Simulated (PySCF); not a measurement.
# C6H10N2: results and run times by method

C6H10N2 (SMILES CCc1nccn1C) has 18 atoms, and is taken here as neutral and with spin multiplicity 1. An NMR calculation at the PBE0/pcSseg-1 level (186 basis functions) finished in 24 s in PySCF, on 1 thread of an Arm Neoverse V1. Every run below took under a minute.

Neighbour distances: C–N 1.31 to 1.43 Å, C–C 1.36 to 1.53 Å, C–H 1.07 to 1.09 Å. NMR calculations, computed with PySCF 2.14.0 (with in-house routines). Settings: pcSseg-1 (186 functions); density fitting.
- LDA: 26 s on 1 thread of an Arm Neoverse V2; mean C shielding 101.6 ppm, mean H shielding 27.87 ppm, HOMO–LUMO gap 5.04 eV
- PBE0: 24 s on 1 thread of an Arm Neoverse V1; mean C shielding 106.3 ppm, mean H shielding 28.32 ppm, HOMO–LUMO gap 7.02 eV

No ratio is drawn from the two times, since the runs differ in hardware.

Times are wall-clock times, each measured once on a host shared with other jobs, which makes it rough. Results belong to these settings; their convergence is not shown here.
